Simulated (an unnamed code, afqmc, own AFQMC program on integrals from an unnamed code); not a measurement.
# What PBE and CCSD(T) cost for AlBH5

AlBH5 has 7 atoms, and is taken here as neutral and with spin multiplicity 2. A run at the CCSD(T)/def2-QZVPP level (277 basis functions) took 44 s in the unnamed code, on one NVIDIA H100 GPU and 1 thread of an AMD EPYC 7R13 (Zen 3).

Neighbour distances: Al–H 1.59 Å, B–H 1.17 to 1.19 Å. No bond of normal length joins AlH2 and BH3, which come within 1.94 Å. The geometry need not be a minimum. Single points, computed with the unnamed code.

| Method | Basis | Energy (hartree) | Correlation energy (hartree) | Wall time | Hardware | Notes |
| --- | --- | --- | --- | --- | --- | --- |
| PBE | cc-pVDZ (57 functions) | −269.92535 | – | 19 s | 1 thread, Arm Neoverse V1 | unrestricted |
| B97M-V | cc-pVDZ (57 functions) | −270.07859 | – | 64 s | 1 thread, Arm Neoverse V1 | unrestricted |
| r²SCAN | cc-pVDZ (57 functions) | −270.07139 | – | 38 s | 1 thread, Arm Neoverse V1 | unrestricted |
| HF | cc-pVDZ (57 functions) | −269.36742 | – | 1.6 s | 1 thread, Arm Neoverse V1 | unrestricted |
| B3LYP | cc-pVDZ (57 functions) | −270.15908 | – | 14 s | 1 thread, Arm Neoverse V1 | unrestricted |
| PBE0 | cc-pVDZ (57 functions) | −269.96224 | – | 15 s | 1 thread, Arm Neoverse V1 | unrestricted |
| ωB97M-V | cc-pVDZ (57 functions) | −270.06333 | – | 35 s | 1 thread, Arm Neoverse V1 | unrestricted |
| B2PLYP | cc-pVDZ (57 functions) | −269.95737 | – | 10 s | 1 thread, Arm Neoverse V1 | 6 frozen orbitals; unrestricted |
| MP2 | cc-pVDZ (57 functions) | −269.52412 | −0.15885 | 3.1 s | 1 thread, Arm Neoverse V1 | 6 frozen orbitals; restricted open-shell |
| RPA@PBE | cc-pVDZ (57 functions) | −269.71385 | −0.38143 | 27 s | 1 thread, Arm Neoverse V1 | 6 frozen orbitals; unrestricted |
| SC-NEVPT2(3,3) | cc-pVDZ (57 functions) | −269.52298 | – | 6.5 s | 1 thread, Arm Neoverse V1 | frozen core; restricted open-shell |
| CCSD(T) | cc-pVDZ (57 functions) | −269.57178 | −0.20436 | 11 s | 1 thread, Arm Neoverse V1 | 6 frozen orbitals; unrestricted |
| CCSD(T) | def2-QZVPP (277 functions) | −269.64344 | −0.24897 | 44 s | 1 × NVIDIA H100 + 1 thread, AMD EPYC 7R13 (Zen 3) | 6 frozen orbitals; unrestricted |
| CCSDT | STO-3G (19 functions) | −266.54776 | −0.09428 | 1.9 s | 1 thread, Arm Neoverse V1 | 6 frozen orbitals; restricted open-shell; scalar-relativistic |
| CCSDT(Q) | cc-pVDZ (57 functions) | −269.57285 | −0.20543 | 89 s | 1 thread, Arm Neoverse V1 | 6 frozen orbitals; unrestricted |

No ratio to PBE/cc-pVDZ is drawn for the higher levels, because of different hardware or settings or searches for a lower state. CCSDT(Q)/cc-pVDZ lies 1.07 millihartree below CCSD(T)/cc-pVDZ.

The geometry is the same as above. Single point, computed with afqmc (an in-house AFQMC program). Settings: cc-pVDZ (57 functions); unrestricted; 11 correlated electrons; integrals made beforehand. AFQMC/HF (phaseless, with the HF trial state; statistical error 0.74 millihartree) result: energy −269.57343 hartree.

The CCSD(T)/def2-QZVPP run was launched with `dft run in.yaml --threads 1 --pin off --events-out ev --progress --plain --max-ram 16896MiB --backend cuda --devices 0, --max-vram 18GiB`.

Times are wall-clock times, each measured once on a host shared with other jobs, which makes it rough. Other jobs may have used the GPU too. The unnamed code was a development build of December 2026, and later builds may differ in speed. Unless noted, its times include a search for a lower state from other starts. Results belong to these settings; their convergence is not shown here.
